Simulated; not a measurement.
Rb3YF6 at 2 levels of theory: results, times and hardware

The system is a crystal of composition Rb3YF6. A relaxation of cell and atoms at the r²SCAN+rVV10 level (10 atoms, 4×4×4 k mesh) needed 64 s, on 4 threads of an Intel Xeon Platinum 8259CL (Cascade Lake). Every run below took under five minutes.

Starting cell: 10 atoms, space group Fm-3m, edges of 6.745 Å, angles of 60°, 21.70 Å³ per atom. Relaxation of cell and atoms, run with an electronic-structure code. Further output: fields on a grid. Settings: plane waves to 500 eV with PAW; a 4×4×4 k mesh; no spin polarisation. r²SCAN+rVV10 took 64 s on 4 threads of an Intel Xeon Platinum 8259CL (Cascade Lake). Result: relaxed volume 21.44 Å³/atom, gap 6.58 eV.

Starting cell: 10 atoms, space group Fm-3m, edges of 6.748 Å, angles of 60°, 21.73 Å³ per atom. Relaxation of cell and atoms, run with an electronic-structure code. Settings: plane waves to 420 eV with PAW; a 4×4×4 k mesh; no spin polarisation. PBE took 43 s on 1 thread of an Intel Xeon Platinum 8175M (Skylake). Result: relaxed volume 22.84 Å³/atom, gap 5.78 eV.

The r²SCAN+rVV10 run was launched with:
    dft run input.yaml --threads 4 --pin off --max-ram 4608MiB --backend cpu --events-out ev --progress --plain --runs-dir out

Each time is the wall time of a single run on a host shared with other jobs, which makes it rough. The program was a development build of December 2026, and later builds may differ in speed. Gaps are read on the k mesh, which can miss the band edges. The results hold for the settings shown, and need not be converged.
